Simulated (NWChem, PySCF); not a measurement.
What SVWN5 and MP2 cost for BSiH4OF

BSiH4OF (SMILES FBO[SiH3]) has 8 atoms, and is taken here as neutral and with spin multiplicity 3, which need not be its ground state. A run at the MP2/6-311+G** level (120 basis functions) took 4.3 min in NWChem, on 1 thread of an AMD EPYC 7R43 (Zen 3).

Neighbour distances include: Si–O 1.66 Å, B–F 1.32 Å, B–O 1.34 Å, Si–H 1.48 Å. Single points, run with NWChem 7.3.0. Settings: unrestricted. Hardware for each run: 1 thread of an AMD EPYC 7R43 (Zen 3).

Method  Basis                      Energy (hartree)  Correlation energy (hartree)  Dipole (D)  Wall time  Notes
SVWN5   6-311+G** (120 functions)  −489.13368        –                             –           3.7 min
HF      3-21G (48 functions)       −487.43871        –                             1.00        12 s
B3LYP   6-311+G** (120 functions)  −491.77097        –                             0.30        3.2 min
PBE0    6-311+G** (120 functions)  −491.39838        –                             0.22        50 s
MP2     6-311+G** (120 functions)  −490.75023        −0.59309                      –           4.3 min    8 frozen orbitals

At the same numerical settings on the same kind of machine, PBE0/6-311+G** took about 0.23 times as long as SVWN5/6-311+G**. A ratio under one can come from fewer iterations or a quieter host. No ratio to SVWN5/6-311+G** is drawn for MP2/6-311+G**, since the runs differ in settings.

The geometry is the same as above. Single points, run with PySCF 2.14.0. Settings: 6-311+G** (120 functions); unrestricted. Each run used 1 thread of an Arm Neoverse V1.

Method  Energy (hartree)  Dipole (D)
revPBE  −491.62863        3.55
r²SCAN  −491.63443        3.49
B3LYP   −491.78202        3.63

The MP2/6-311+G** run was launched with:
    nwchem input.nw > input.out

Each time is the wall time of a single run on a host shared with other jobs, which makes it rough. Results belong to these settings; their convergence is not shown here.
